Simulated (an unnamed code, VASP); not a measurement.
# Timings for WBi2: PBE and r²SCAN

The system is a crystal of composition WBi2. A run at the r²SCAN level (3 atoms, 6×6×6 k mesh) finished in 18 min in VASP, with 1 MPI rank on an Intel Xeon Platinum 8375C (Ice Lake).

Cell: 3 atoms, space group R-3m, edges of 7.885 Å, angles of 24.6°, 24.81 Å³ per atom. Single point with optical spectra, computed with the unnamed code. Settings: plane waves to 420 eV with PAW; a 12×12×12 k mesh; no spin polarisation; started from an earlier run; PBE-D3(BJ). Result: no gap.

Another cell: 3 atoms, space group R-3m, edges of 6.943 Å, angles of 33.1°, 29.57 Å³ per atom. Single point with forces and stress, run with VASP 6.6.1. Settings: plane waves to 550 eV with PAW (Bi_d, W_sv); a 6×6×6 k mesh; no spin polarisation. r²SCAN took 18 min with 1 MPI rank on an Intel Xeon Platinum 8375C (Ice Lake). Result: no gap, pressure 15.6 GPa, largest force 3.276 eV/Å.

The forces show that the atoms are well away from equilibrium. The time of r²SCAN includes a first step with PBE, which took 4.1 min.

Each step of the r²SCAN run was launched with `mpirun -np 1 vasp_std > vasp.out`.

Times are wall-clock times, each measured once on a host shared with other jobs, which makes it rough. The unnamed code was a development build of December 2026. Results belong to these settings; their convergence is not shown here.
